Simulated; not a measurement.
How long does CCSD(T) take for SiSbNH2F?

SiSbNH2F has 6 atoms, and is taken here with a charge of +1 and with spin multiplicity 3, which need not be its ground state. A run at the CCSD(T)/def2-TZVP level (161 basis functions) finished in 3.9 min, on 2 threads of an Arm Neoverse V2. Every run below took under five minutes.

Neighbour distances: Si–Sb 2.55 Å, Si–F 1.59 Å, Si–N 1.66 Å, N–H 1.02 Å. Single points, run with an electronic-structure code. Settings: unrestricted; core potential. Each run used 2 threads of an Arm Neoverse V2.

Method   Basis                       Energy (hartree)  Correlation energy (hartree)  Wall time  Notes
PBE0     def2-TZVPD (194 functions)  −685.16264        –                             9.0 s      also forces
CCSD(T)  def2-TZVP (161 functions)   −684.06870        −0.87891                      3.9 min    11 frozen orbitals

No cost ratio is given, since the runs differ in settings.

The CCSD(T)/def2-TZVP run was launched with:
    dft run input.yaml --threads 2 --pin off --max-ram 4350MiB --events-out events.jsonl --progress --plain --runs-dir runs

Each time is the wall time of a single run on a host shared with other jobs, which makes it rough. The times of the program are those of a development build of December 2026. Unless noted, its times include a search for a lower state from other starts. The results hold for the settings shown, and need not be converged.
